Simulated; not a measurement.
# The cost of calculations on CH5F2GeO

CH5F2GeO (SMILES C[OH+][GeH]([F])[F]) has 10 atoms, and is taken here with a charge of +1 and with spin multiplicity 1. A run at the CCSD(T)/def2-SVP level (113 basis functions) finished in 9.6 s, on 2 threads of an Intel Xeon 6975P-C (Granite Rapids). Every run below took under ten seconds.

Neighbour distances include: Ge–F 1.72 Å, Ge–O 1.94 Å, C–O 1.48 Å, Ge–H 1.51 Å. Single points, computed with an electronic-structure code. Each run used 2 threads of an Intel Xeon 6975P-C (Granite Rapids).

| Method | Basis | Energy (hartree) | Correlation energy (hartree) | HOMO–LUMO gap (eV) | Wall time | Notes |
| --- | --- | --- | --- | --- | --- | --- |
| PBE0 | def2-TZVPD (256 functions) | −2392.37363 | – | 9.43 | 5.7 s | also forces |
| MP2 | def2-TZVPP (242 functions) | −2391.00190 | −1.15599 | – | 4.2 s | 13 frozen orbitals |
| CCSD(T) | def2-SVP (113 functions) | −2390.14857 | −0.96817 | – | 9.6 s | 13 frozen orbitals |

No ratio to PBE0/def2-TZVPD is drawn for MP2/def2-TZVPP or CCSD(T)/def2-SVP, since the runs differ in settings.

Another geometry was used too. Neighbour distances include: Ge–F 1.68 to 1.69 Å, Ge–O 2.01 Å, C–O 1.46 Å, Ge–H 1.49 Å. Single point, computed with an electronic-structure code. Settings: def2-SVP (113 functions); no search from other starts. r²SCAN-D4 took 1.1 s on 2 threads of an Intel Xeon 6975P-C (Granite Rapids). Result: energy −2392.14862 hartree, HOMO–LUMO gap 7.19 eV.

The CCSD(T)/def2-SVP run was launched with `dft run input.yaml --threads 2 --pin off --max-ram 4350MiB --events-out events.jsonl --progress --plain --runs-dir runs`.

Each time is the wall time of a single run on a shared host, where other jobs can slow it. The times of the program are those of a development build of December 2026. Unless noted, its times include a search for a lower state from other starts. Results belong to these settings; their convergence is not shown here.
